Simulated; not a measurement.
# Timings for C5H3Cl2F: r²SCAN and PBE0

C5H3Cl2F (SMILES FC(Cl)=C1CC=C1Cl) has 11 atoms, and is taken here as neutral and with spin multiplicity 3, which need not be its ground state. A run at the PBE0/def2-SVPD level (201 basis functions) needed 13 s, on 4 threads of an Arm Neoverse V1.

Neighbour distances: C–Cl 1.72 to 1.73 Å, C–F 1.33 Å, C–C 1.33 to 1.54 Å, C–H 1.09 to 1.10 Å. Single point, run with an electronic-structure code. Settings: def2-SVPD (201 functions); unrestricted. PBE0 took 13 s on 4 threads of an Arm Neoverse V1. Result: energy −1211.28790 hartree.

Another geometry was used too. Neighbour distances: C–Cl 1.70 to 1.71 Å, C–F 1.34 Å, C–C 1.32 to 1.53 Å, C–H 1.07 to 1.09 Å. Single point, run with an electronic-structure code. Settings: def2-SVP (135 functions); unrestricted; no search from other starts. r²SCAN-D4 took 5.4 s on 4 threads of an Arm Neoverse V1. Result: energy −1211.66822 hartree.

The PBE0/def2-SVPD run was launched with `dft run input.yaml --threads 4 --pin off --max-ram 7830MiB --events-out events.jsonl --progress --plain --runs-dir runs`.

Times are wall-clock times, each measured once on a shared host, where other jobs can slow it. The times of the program are those of a development build of December 2026. Unless noted, its times include a search for a lower state from other starts. Results belong to these settings; their convergence is not shown here.
